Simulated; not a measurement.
# How long does r²SCAN take for Yb3SnO?

The system is a crystal of composition Yb3SnO. A relaxation of cell and atoms at the r²SCAN level (5 atoms, 6×6×6 k mesh) finished in 8.1 s, on 8 threads of an Intel Xeon 6975P-C (Granite Rapids). Every run below took under a minute.

Starting cell: 5 atoms, space group Pm-3m, edges of 4.853 Å, angles of 90°, 22.86 Å³ per atom. Relaxations of cell and atoms, run with an electronic-structure code. Settings: a 6×6×6 k mesh; no spin polarisation.

| Method | Basis | Relaxed volume (Å³/atom) | Gap (eV) | Wall time | Hardware |
| --- | --- | --- | --- | --- | --- |
| PBE | PAW, 420 eV | 22.12 | none | 8.3 s | 8 threads, Arm Neoverse V2 |
| PBEsol | PAW, 420 eV | 20.83 | none | 10 s | 8 threads, Arm Neoverse V2 |
| r²SCAN | PAW, 500 eV | 21.55 | none | 8.1 s | 8 threads, Intel Xeon 6975P-C (Granite Rapids) |

No ratio to PBE is drawn for r²SCAN, since the runs differ in hardware and settings.

The r²SCAN run was launched with `dft run input.yaml --threads 8 --pin off --max-ram 14336MiB --backend cpu --events-out ev --progress --plain --runs-dir out`.

Times are wall-clock times, each measured once on a host shared with other jobs, which makes it rough. The program was a development build of December 2026, and later builds may differ in speed. The results hold for the settings shown, and need not be converged.
